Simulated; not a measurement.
# The cost of calculations on BSnHOCl

BSnHOCl (SMILES ClB[O][Sn]) has 5 atoms, and is taken here as neutral and with spin multiplicity 2. A run at the r²SCAN-D4/def2-SVP level (77 basis functions) needed 12 s, on 1 thread of an AMD EPYC (Zen 3). Every run below took under a minute.

Neighbour distances: Sn–O 2.01 Å, B–Cl 1.73 Å, B–O 1.31 Å, B–H 1.17 Å. Single points, computed with an electronic-structure code. Settings: unrestricted. Each one ran with 1 thread of an AMD EPYC (Zen 3).

| Method | Basis | Energy (hartree) | Wall time | Notes |
| --- | --- | --- | --- | --- |
| r²SCAN-D4 | def2-SVP (77 functions) | −775.03606 | 12 s | no search from other starts; core potential |
| HF | STO-3G (47 functions) | −6516.75549 | 9.0 s |  |

No cost ratio is given, since the runs differ in settings.

The r²SCAN-D4/def2-SVP run was launched with `dft run input.yaml --threads 1 --pin off --max-ram 2610MiB --events-out events.jsonl --progress --plain --runs-dir runs`.

Each time is the wall time of a single run on a shared host, where other jobs can slow it. The program was a development build of December 2026, and later builds may differ in speed. Unless noted, its times include a search for a lower state from other starts. The results hold for the settings shown, and need not be converged.
